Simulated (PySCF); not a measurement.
# C6H9NO: results and run times by method

C6H9NO (SMILES C=CN1CCCC1=O) has 17 atoms, and is taken here as neutral and with spin multiplicity 1. An NMR calculation at the ωB97X-D/ANO-RCC-VDZP level (157 basis functions) took 70 s in PySCF, on 1 thread of an Arm Neoverse V1.

Neighbour distances: C–O 1.21 Å, C–N 1.37 to 1.45 Å, C–C 1.33 to 1.53 Å, C–H 1.07 to 1.10 Å. NMR calculations with field gradients, run with PySCF 2.14.0 (with in-house routines). Settings: density fitting. Each run used 1 thread of an Arm Neoverse V1.

| Method | Basis | Mean C shielding (ppm) | Mean H shielding (ppm) | HOMO–LUMO gap (eV) | Wall time | Notes |
| --- | --- | --- | --- | --- | --- | --- |
| BLYP | pcSseg-1 (181 functions) | 93.3 | 28.31 | 4.31 | 46 s | also a triplet excitation |
| ωB97X-D | ANO-RCC-VDZP (157 functions) | 107.1 | 28.17 | 9.92 | 70 s | continuum solvent, dimethylsulfoxide |

No ratio is drawn from the two times, since the runs differ in settings.

Times are wall-clock times, each measured once on a shared host, where other jobs can slow it. Results belong to these settings; their convergence is not shown here.
